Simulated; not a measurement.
# How long does HSE06 take for InSi11N15?

The system is a supercell of composition InSi11N15. A run at the HSE06 level (27 atoms, 1×1×1 shifted k mesh) took 5.1 s, on 8 threads of an Intel Xeon 6975P-C (Granite Rapids). Every run below took under ten seconds.

Cell: 27 atoms, edges of 7.663, 7.663 and 5.852 Å, angles of 90°, 90° and 120°, 11.02 Å³ per atom. Single points with forces, run with an electronic-structure code. Settings: a 1×1×1 shifted k mesh; no spin polarisation. Each run used 8 threads of an Intel Xeon 6975P-C (Granite Rapids).

| Method | Basis | Gap (eV) | Largest force (eV/Å) | Wall time |
| --- | --- | --- | --- | --- |
| LDA | PAW (an earlier set), 420 eV | 2.46 | 0.398 | 0.65 s |
| PBEsol | PAW (an earlier set), 420 eV | 2.49 | 0.188 | 0.67 s |
| r²SCAN | PAW (an earlier set), 500 eV | 2.81 | 0.219 | 1.2 s |
| HSE06 | PAW (an earlier set), 420 eV | 3.74 | 0.494 | 5.1 s |

No ratio to LDA is drawn for r²SCAN or HSE06, because of different settings or a very short run. The gap is 1.28 eV wider with HSE06 than with LDA. At one k point in this cell, the results of HSE06 may be off.

The HSE06 run was launched with `dft run input.yaml --threads 8 --pin off --max-ram 19783MiB --backend cpu --events-out ev --progress --plain --runs-dir out`.

Each time is the wall time of a single run on a shared host, where other jobs can slow it. The times of the program are those of a development build of December 2026. Gaps lie between the cell's highest filled and lowest empty level on the k mesh. The 1×1×1 mesh is coarse, and a denser one would cost more. The results hold for the settings shown, and need not be converged.
